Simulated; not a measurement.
# What PBE and PBE0 cost for Zr2H4O6

Zr2H4O6 has 12 atoms, and is taken here with a charge of −1 and with spin multiplicity 2. A run at the PBE0-D4/def2-TZVPD level (356 basis functions) needed 39 s, on 4 threads of an Arm Neoverse V1. Every run below took under a minute.

Neighbour distances include: Zr–Zr 3.26 Å, Zr–O 1.76 to 2.57 Å, O–O 1.51 Å, Zr–H 1.90 Å. Single points, computed with an electronic-structure code. Settings: def2-TZVPD (356 functions); unrestricted; no search from other starts; core potential. Each run used 4 threads of an Arm Neoverse V1.

| Method | Energy (hartree) | Wall time | Notes |
| --- | --- | --- | --- |
| BLYP-D4 | −548.32334 | 18 s | started from an earlier run |
| PBE-D4 | −547.98047 | 18 s | started from an earlier run |
| PBE0-D4 | −547.88587 | 39 s |  |

No ratio to PBE-D4 is drawn for PBE0-D4, since the runs differ in settings. The highest filled level lies above zero in at least one run, where the extra charge is then held only by the finite basis.

The PBE0-D4 run was launched with `dft run in.yaml --threads 4 --pin off --events-out ev --progress --plain --max-ram 4787MiB`.

Times are wall-clock times, each measured once on a shared host, where other jobs can slow it. The program was a development build of December 2026, and later builds may differ in speed. Results belong to these settings; their convergence is not shown here.
